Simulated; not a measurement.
# CH6GeS at 2 levels of theory: results, times and hardware

CH6GeS (SMILES [CH3][GeH2][SH]) has 9 atoms, and is taken here as neutral and with spin multiplicity 3, which need not be its ground state. A run at the PBE0/def2-TZVPD level (191 basis functions) took 30 s, on 2 threads of an Arm Neoverse V1. Every run below took under a minute.

Neighbour distances include: Ge–S 2.24 Å, Ge–C 1.95 Å, Ge–H 1.54 Å, S–H 1.35 Å. Single point, computed with an electronic-structure code. Settings: def2-TZVPD (191 functions); unrestricted. PBE0 took 30 s on 2 threads of an Arm Neoverse V1. Result: energy −2516.31610 hartree.

Another geometry was used too. Neighbour distances include: Ge–S 2.21 Å, Ge–C 1.97 Å, Ge–H 1.50 to 1.51 Å, S–H 1.33 Å. Single point, run with an electronic-structure code. Settings: def2-SVP (94 functions); unrestricted; no search from other starts. r²SCAN-D4 took 3.9 s on 2 threads of an Arm Neoverse V1. Result: energy −2516.24149 hartree.

The PBE0/def2-TZVPD run was launched with `dft run input.yaml --threads 2 --pin off --max-ram 4350MiB --events-out events.jsonl --progress --plain --runs-dir runs`.

Each time is the wall time of a single run on a shared host, where other jobs can slow it. The program was a development build of December 2026, and later builds may differ in speed. Unless noted, its times include a search for a lower state from other starts. Results belong to these settings; their convergence is not shown here.
